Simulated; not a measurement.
# Timings for SrTa23O59: PBEsol, HSE06 and more

The system is a supercell of composition SrTa23O59 with a charge of −1 per cell. A run at the HSE06 level (83 atoms, 1×1×1 k mesh) finished in 19 s, on one NVIDIA H100 GPU and 4 threads of an AMD EPYC 7R13 (Zen 3), building on an earlier run. Every run below took under a minute.

Cell: 83 atoms, edges of 13.272, 13.272 and 10.709 Å, angles of 90°, 90° and 50.9°, 17.63 Å³ per atom. Single points with forces, computed with an electronic-structure code. Settings: a 1×1×1 k mesh; no spin polarisation. Each run used one NVIDIA H100 GPU and 4 threads of an AMD EPYC 7R13 (Zen 3).
- PBEsol (plane waves to 420 eV with PAW (an earlier set); started from an earlier run): 2.2 s; gap 3.02 eV, largest force 0.018 eV/Å
- r²SCAN (plane waves to 500 eV with PAW (an earlier set)): 3.6 s; gap 3.49 eV, largest force 0.259 eV/Å
- HSE06 (plane waves to 420 eV with PAW (an earlier set); started from an earlier run; also populations and analysis of states): 19 s; gap 4.49 eV, largest force 0.523 eV/Å

No ratio to PBEsol is drawn for r²SCAN or HSE06, since the runs differ in settings. From PBEsol to HSE06 the gap goes from 3.02 to 4.49 eV.

Times are wall-clock times, each measured once on a host shared with other jobs, which makes it rough. Other jobs may have used the GPU too. The program was a development build of December 2026, and later builds may differ in speed. Gaps lie between the cell's highest filled and lowest empty level on the k mesh. Results belong to these settings; their convergence is not shown here.
